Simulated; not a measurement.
# SiNH2O at 2 levels of theory: results, times and hardware

SiNH2O (SMILES N[O+]=[Si]) has 5 atoms, and is taken here with a charge of +1 and with spin multiplicity 1. A run at the r²SCAN-D4/def2-SVP level (56 basis functions) needed 1.1 s, on 1 thread of an AMD EPYC 7R43 (Zen 3). Every run below took under ten seconds.

Neighbour distances: Si–O 1.54 Å, N–O 1.37 Å, N–H 1.02 Å. Single points, run with an electronic-structure code. Each run used 1 thread of an AMD EPYC 7R43 (Zen 3).
- r²SCAN-D4 (def2-SVP, 56 functions; no search from other starts): 1.1 s; energy −420.03059 hartree, HOMO–LUMO gap 3.20 eV
- HF (STO-3G, 21 functions): 0.14 s; energy −414.12666 hartree

No ratio is drawn from the two times, since the runs differ in settings.

The r²SCAN-D4/def2-SVP run was launched with `dft run input.yaml --threads 1 --pin off --max-ram 2610MiB --events-out events.jsonl --progress --plain --runs-dir runs`.

Each time is the wall time of a single run on a shared host, where other jobs can slow it. The times of the program are those of a development build of December 2026. Unless noted, its times include a search for a lower state from other starts. The results hold for the settings shown, and need not be converged.
